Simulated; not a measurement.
# Timings for C2H4BS: PBE, CCSD(T) and more

C2H4BS has 8 atoms, and is taken here with a charge of −1 and with spin multiplicity 1. A run at the CCSD(T)/def2-TZVPPD level (230 basis functions) needed 1.9 min, on 2 threads of an Arm Neoverse V2. Every run below took under five minutes.

Neighbour distances include: C–S 1.75 Å, B–S 2.02 Å, C–C 1.33 Å, B–C 1.54 Å. Single points, run with an electronic-structure code. Settings: def2-TZVPPD (230 functions). Each run used 2 threads of an Arm Neoverse V2.

| Method | Energy (hartree) | Correlation energy (hartree) | HOMO–LUMO gap (eV) | Wall time | Notes |
| --- | --- | --- | --- | --- | --- |
| PBE-D4 | −501.42682 | – | – | 3.2 s |  |
| r²SCAN-D4 | −501.64611 | – | – | 6.5 s |  |
| B3LYP-D4 | −501.77569 | – | – | 3.8 s |  |
| PBE0-D4 | −501.46977 | – | 4.61 | 3.8 s |  |
| ωB97M-V | −501.66107 | – | – | 14 s |  |
| CCSD(T) | −501.01756 | −0.69755 | – | 1.9 min | 8 frozen orbitals |

On like hardware and at like settings, r²SCAN-D4 took about 2.1 times as long as PBE-D4, ωB97M-V about 4.4 times and CCSD(T) about 35 times.

The CCSD(T) run was launched with `dft run in.yaml --threads 2 --pin off --events-out ev --progress --plain --max-ram 4352MiB`.

Each time is the wall time of a single run on a shared host, where other jobs can slow it. The times of the program are those of a development build of December 2026. Unless noted, its times include a search for a lower state from other starts. Results belong to these settings; their convergence is not shown here.
